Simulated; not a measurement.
# Timings for InSiH4O2F: BLYP, CCSD(T) and more

InSiH4O2F (SMILES [OH][In]([F])[O][SiH3]) has 9 atoms, and is taken here as neutral and with spin multiplicity 1. A run at the CCSD(T)/def2-TZVPP level (241 basis functions) took 4.2 min, on 4 threads of an Arm Neoverse V1. Every run below took under five minutes.

Neighbour distances include: In–F 1.95 Å, In–O 1.95 Å, Si–O 1.64 Å, Si–H 1.49 Å. Single points, computed with an electronic-structure code. Settings: core potential. Hardware for each run: 4 threads of an Arm Neoverse V1.

| Method | Basis | Energy (hartree) | Correlation energy (hartree) | HOMO–LUMO gap (eV) | Dipole (D) | Wall time | Notes |
| --- | --- | --- | --- | --- | --- | --- | --- |
| BLYP-D4 | def2-TZVPP (241 functions) | −732.48318 | – | 3.75 | – | 2.3 s |  |
| revPBE-D4 | def2-TZVPP (241 functions) | −732.46201 | – | 3.90 | – | 2.3 s |  |
| B97M-V | def2-TZVPP (241 functions) | −732.39004 | – | 4.32 | – | 11 s |  |
| r²SCAN-D4 | def2-TZVPP (241 functions) | −732.47818 | – | 4.41 | 1.20 | 6.0 s | also forces |
| CAM-B3LYP-D4 | def2-TZVPP (241 functions) | −732.47047 | – | 8.58 | – | 3.9 s |  |
| HSE06-D4 | def2-TZVPP (241 functions) | −732.14681 | – | 5.43 | – | 3.5 s |  |
| PBE0-D4 | def2-TZVPP (241 functions) | −732.16578 | – | 6.21 | – | 3.7 s |  |
| B2PLYP | def2-TZVPP (241 functions) | −732.06786 | – | – | – | 6.5 s | 12 frozen orbitals |
| MP2 | def2-QZVPP (443 functions) | −731.29143 | −1.40174 | – | – | 19 s | 12 frozen orbitals |
| RPA@PBE | def2-TZVPP (241 functions) | −731.51528 | −1.73955 | – | – | 8.5 s | 12 frozen orbitals |
| CCSD(T) | def2-TZVPP (241 functions) | −731.05239 | −1.18700 | – | – | 4.2 min | 12 frozen orbitals |

With matching settings and hardware, B2PLYP/def2-TZVPP took about 2.9 times as long as BLYP-D4/def2-TZVPP, RPA@PBE/def2-TZVPP about 3.8 times and CCSD(T)/def2-TZVPP about 110 times. No ratio to BLYP-D4/def2-TZVPP is drawn for r²SCAN-D4/def2-TZVPP or MP2/def2-QZVPP, since the runs differ in settings.

The CCSD(T)/def2-TZVPP run was launched with `dft run in.yaml --threads 4 --pin off --events-out ev --progress --plain --max-ram 10444MiB`.

Each time is the wall time of a single run on a host shared with other jobs, which makes it rough. The program was a development build of December 2026, and later builds may differ in speed. Unless noted, its times include a search for a lower state from other starts. Results belong to these settings; their convergence is not shown here.
